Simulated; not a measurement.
The cost of calculations on Be32AsSe31

The system is a supercell of composition Be32AsSe31 with a charge of −1 per cell. A run at the HSE06 level (64 atoms, 1×1×1 shifted k mesh) needed 18 s, on one NVIDIA GB200 GPU and 8 threads of an Arm Neoverse V2.

Cell: 64 atoms, edges of 10.258 Å, angles of 90°, 16.86 Å³ per atom. Single point with forces, populations and analysis of states, run with an electronic-structure code. Settings: plane waves to 420 eV with PAW; a 1×1×1 shifted k mesh; no spin polarisation; symmetry off. HSE06 took 18 s on one NVIDIA GB200 GPU and 8 threads of an Arm Neoverse V2. Result: gap 3.82 eV, largest force 0.052 eV/Å.

Starting cell: 64 atoms, edges of 10.258 Å, angles of 90°, 16.86 Å³ per atom. Its atoms' positions may differ from those above. Relaxation of the atoms, run with an electronic-structure code. Further output: populations. Settings: plane waves to 420 eV with PAW; a 1×1×1 shifted k mesh; no spin polarisation; symmetry off. PBEsol took 5.7 s on one NVIDIA GB300 GPU and 8 threads of an Arm Neoverse V2. Result: gap 2.85 eV.

The HSE06 run was launched with:
    dft run in.yaml --threads 8 --pin off --max-ram 118750MiB --runs-dir r --events-out ev --progress --plain --backend cuda --devices 0, --max-vram 170GiB

Each time is the wall time of a single run on a shared host, where other jobs can slow it. Other jobs may have used the GPU too. The program was a development build of December 2026, and later builds may differ in speed. Gaps lie between the cell's highest filled and lowest empty level on the k mesh. Results belong to these settings; their convergence is not shown here.
